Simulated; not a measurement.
How long does HSE06 take for La7InAl8O23?

The system is a supercell of composition La7InAl8O23 with a charge of +2 per cell. A run at the HSE06 level (39 atoms, 1×1×1 shifted k mesh) needed 54 s, on 8 threads of an Arm Neoverse V2. Every run below took under a minute.

Cell: 39 atoms, edges of 5.395, 10.789 and 10.789 Å, angles of 60.2°, 11.44 Å³ per atom. Single points with forces, run with an electronic-structure code. Settings: no spin polarisation. Each one ran with 8 threads of an Arm Neoverse V2.

Method  Basis                         k mesh         Gap (eV)  Largest force (eV/Å)  Wall time
LDA     PAW (an earlier set), 420 eV  1×1×1 shifted  3.11      0.257                 3.4 s
PBE     PAW (an earlier set), 420 eV  2×2×2 shifted  3.20      0.079                 11 s
r²SCAN  PAW (an earlier set), 500 eV  1×1×1 shifted  3.71      0.172                 7.8 s
HSE06   PAW (an earlier set), 420 eV  1×1×1 shifted  4.81      0.275                 54 s

At the same numerical settings on the same kind of machine, HSE06 took about 16 times as long as LDA. No ratio to LDA is drawn for r²SCAN, since the runs differ in settings. From LDA to HSE06 the gap goes from 3.11 to 4.81 eV.

The HSE06 run was launched with:
    dft run input.yaml --threads 8 --pin off --max-ram 18841MiB --backend cpu --events-out ev --progress --plain --runs-dir out

Each time is the wall time of a single run on a shared host, where other jobs can slow it. The times of the program are those of a development build of December 2026. Gaps lie between the cell's highest filled and lowest empty level on the k mesh. The 1×1×1 and 2×2×2 meshes are coarse, and a denser one would cost more. The results hold for the settings shown, and need not be converged.
